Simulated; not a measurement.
# Timings for MnBr2: PBE and r²SCAN

The system is a sheet of composition MnBr2. A run at the r²SCAN level (3 atoms, 12×12×1 k mesh) finished in 3.2 min, on 1 thread of an Intel Xeon Platinum 8223CL (Skylake/Cascade Lake). Every run below took under five minutes.

Cell: 3 atoms, edges of 3.884, 3.884 and 30.077 Å, angles of 90°, 90° and 120°. Single points with forces, stress and populations, computed with an electronic-structure code. Settings: spin-polarised. Each run used 1 thread of an Intel Xeon Platinum 8223CL (Skylake/Cascade Lake).
- PBE (plane waves to 420 eV with PAW; 6×6×1 mesh): 14 s; gap 1.59 eV, largest force 0.002 eV/Å, net moment 5.00 μB
- r²SCAN (plane waves to 500 eV with PAW; 12×12×1 mesh; also bands on a path, DOS, Bader charges and fields on a grid): 3.2 min; gap 2.71 eV, largest force 0.052 eV/Å, net moment 5.00 μB

No cost ratio is given, since the runs differ in settings.

The r²SCAN run was launched with `dft run input.yaml --threads 1 --pin off --max-ram 3072MiB --backend cpu --events-out ev --progress --plain --runs-dir out`.

Each time is the wall time of a single run on a host shared with other jobs, which makes it rough. The program was a development build of December 2026, and later builds may differ in speed. With spin, its times can include a search for a lower state. Gaps are read on the k mesh, which can miss the band edges. Some runs may not have reached the lowest state. The results hold for the settings shown, and need not be converged.
